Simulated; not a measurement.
# What PBE and r²SCAN cost for Rb3H

The system is a crystal of composition Rb3H. A run at the r²SCAN level (4 atoms, 12×12×4 k mesh) took 4.0 min, on 1 thread of an Arm Neoverse N1.

Cell: 4 atoms, space group P-3m1, edges of 4.588, 4.588 and 12.249 Å, angles of 90°, 90° and 120°, 55.83 Å³ per atom. Single points with forces, stress, bands on a path, DOS, Bader charges, populations and fields on a grid, computed with an electronic-structure code. Settings: a 12×12×4 k mesh; no spin polarisation. Each run used 1 thread of an Arm Neoverse N1.

| Method | Basis | Gap (eV) | Pressure (GPa) | Largest force (eV/Å) | Wall time |
| --- | --- | --- | --- | --- | --- |
| PBE | PAW, 420 eV | none | 0.0 | 0.000 | 2.3 min |
| r²SCAN | PAW, 500 eV | none | 0.0 | 0.048 | 4.0 min |

No cost ratio is given, since the runs differ in settings.

The r²SCAN run was launched with `dft run input.yaml --threads 1 --pin off --max-ram 3072MiB --backend cpu --events-out ev --progress --plain --runs-dir out`.

Each time is the wall time of a single run on a shared host, where other jobs can slow it. The program was a development build of December 2026, and later builds may differ in speed. Results belong to these settings; their convergence is not shown here.
